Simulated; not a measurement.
# What LDA and CCSD(T) cost for C4H6N2O2Si

C4H6N2O2Si has 15 atoms, and is taken here as neutral and with spin multiplicity 1. A run at the CCSD(T)/def2-SVP level (160 basis functions) needed 65 s, on 4 threads of an Intel Xeon at 2.7 GHz, building on an earlier run. Every run below took under five minutes.

Neighbour distances include: Si–N 1.74 Å, Si–C 1.87 Å, C–O 1.18 Å, C–N 1.21 Å. Single points, run with an electronic-structure code. Settings: no search from other starts. Each run used 4 threads of an Intel Xeon at 2.7 GHz.

| Method | Basis | Energy (hartree) | Correlation energy (hartree) | HOMO–LUMO gap (eV) | Wall time | Notes |
| --- | --- | --- | --- | --- | --- | --- |
| LDA | def2-TZVP (321 functions) | −701.26194 | – | 6.19 | 3.4 s | started from an earlier run |
| revPBE-D4 | def2-TZVP (321 functions) | −705.65958 | – | 6.35 | 5.0 s | started from an earlier run |
| r²SCAN-D4 | def2-TZVP (321 functions) | −705.55661 | – | 6.91 | 7.5 s | started from an earlier run |
| HF | 6-31G (97 functions) | −702.38252 | – | 15.68 | 1.5 s |  |
| B3LYP-D4 | def2-TZVP (321 functions) | −705.84019 | – | 8.17 | 7.5 s | started from an earlier run |
| PBE0-D4 | def2-TZVP (321 functions) | −705.21003 | – | 8.64 | 8.0 s | started from an earlier run |
| MP2 | def2-TZVP (321 functions) | −704.42393 | −1.58271 | – | 12 s | 13 frozen orbitals; started from an earlier run |
| RPA@PBE | def2-TZVP (321 functions) | −705.19737 | −2.46364 | – | 15 s | 13 frozen orbitals; started from an earlier run |
| CCSD(T) | def2-SVP (160 functions) | −703.63092 | −1.38095 | – | 65 s | 13 frozen orbitals; started from an earlier run |

No ratio to LDA/def2-TZVP is drawn for the higher levels, because of different settings or a start from an earlier run.

The CCSD(T)/def2-SVP run was launched with `dft run in.yaml --threads 4 --pin off --events-out ev --progress --plain --max-ram 4787MiB`.

Each time is the wall time of a single run on a host shared with other jobs, which makes it rough. The times of the program are those of a development build of December 2026. Results belong to these settings; their convergence is not shown here.
